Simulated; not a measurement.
# The cost of calculations on Si53O

The system is a supercell of composition Si53O with a charge of −1 per cell. A run at the HSE06 level (54 atoms, 1×1×1 shifted k mesh) needed 23 s, on one NVIDIA H100 GPU and 4 threads of an AMD EPYC 7R13 (Zen 3), building on an earlier run.

Cell: 54 atoms, edges of 11.603 Å, angles of 60°, 20.46 Å³ per atom. Single points with forces, run with an electronic-structure code. Settings: spin-polarised; total moment held. Each one ran with one NVIDIA H100 GPU and 4 threads of an AMD EPYC 7R13 (Zen 3).

| Method | Basis | k mesh | Gap (eV) | Largest force (eV/Å) | Net moment (μB) | Wall time | Notes |
| --- | --- | --- | --- | --- | --- | --- | --- |
| PBE | PAW (an earlier set), 420 eV | 2×2×2 shifted | 0.22 | 0.009 | 1.00 | 9.1 s | started from an earlier run; also populations, field gradients and analysis of states |
| r²SCAN | PAW (an earlier set), 500 eV | 2×2×2 shifted | 0.42 | 0.335 | 1.00 | 5.5 s |  |
| HSE06 | PAW (an earlier set), 420 eV | 1×1×1 shifted | 0.93 | 0.458 | 1.00 | 23 s | started from an earlier run; also populations, field gradients and analysis of states |

No ratio to PBE is drawn for r²SCAN or HSE06, since the runs differ in settings. At one k point in this cell, the results of HSE06 may be off.

Each time is the wall time of a single run on a shared host, where other jobs can slow it. Other jobs may have used the GPU too. The program was a development build of December 2026, and later builds may differ in speed. With spin, its times can include a search for a lower state. Gaps lie between the cell's highest filled and lowest empty level on the k mesh. Results belong to these settings; their convergence is not shown here.
